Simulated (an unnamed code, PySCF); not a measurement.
How long does CCSD(T) take for C3H6BFSi?

C3H6BFSi (SMILES CBC#C[SiH2]F) has 12 atoms, and is taken here as neutral and with spin multiplicity 1. A run at the CCSD(T)/def2-SVP level (118 basis functions) took 18 s in the unnamed code, on 2 threads of an Intel Xeon at 2.7 GHz.

Neighbour distances include: Si–F 1.64 Å, Si–C 1.83 Å, C–C 1.24 Å, B–C 1.52 to 1.57 Å. Single points, computed with the unnamed code. Hardware for each run: 2 threads of an Intel Xeon at 2.7 GHz.

Method   Basis                       Energy (hartree)  Correlation energy (hartree)  Wall time  Notes
MP2      def2-TZVPP (281 functions)  −531.22680        −0.93786                      15 s       10 frozen orbitals
CCSD(T)  def2-SVP (118 functions)    −530.72383        −0.82743                      18 s       10 frozen orbitals

No ratio is drawn from the two times, since the runs differ in settings.

Another geometry was used too. Neighbour distances include: Si–F 1.61 Å, Si–C 1.84 Å, C–C 1.22 Å, B–C 1.50 to 1.57 Å. Single point, run with PySCF 2.14.0 (with in-house routines). Settings: def2-SVP (118 functions); density fitting; continuum solvent, chloroform; B3LYP on 1 thread of an AMD EPYC 9R14 (Zen 4). Result: energy −531.87345 hartree, HOMO–LUMO gap 5.53 eV, dipole 2.38 D.

Neighbour distances include: Si–F 1.61 Å, Si–C 1.84 Å, C–C 1.22 Å, B–C 1.50 to 1.57 Å. Single point, run with the unnamed code. Settings: def2-SVP (118 functions); no search from other starts. r²SCAN-D4 took 2.2 s on 2 threads of an Intel Xeon at 2.7 GHz. Result: energy −531.67986 hartree.

The CCSD(T)/def2-SVP run was launched with:
    dft run input.yaml --threads 2 --pin off --max-ram 4350MiB --events-out events.jsonl --progress --plain --runs-dir runs

Times are wall-clock times, each measured once on a host shared with other jobs, which makes it rough. The times of the unnamed code are those of a development build of December 2026. Unless noted, its times include a search for a lower state from other starts. Results belong to these settings; their convergence is not shown here.
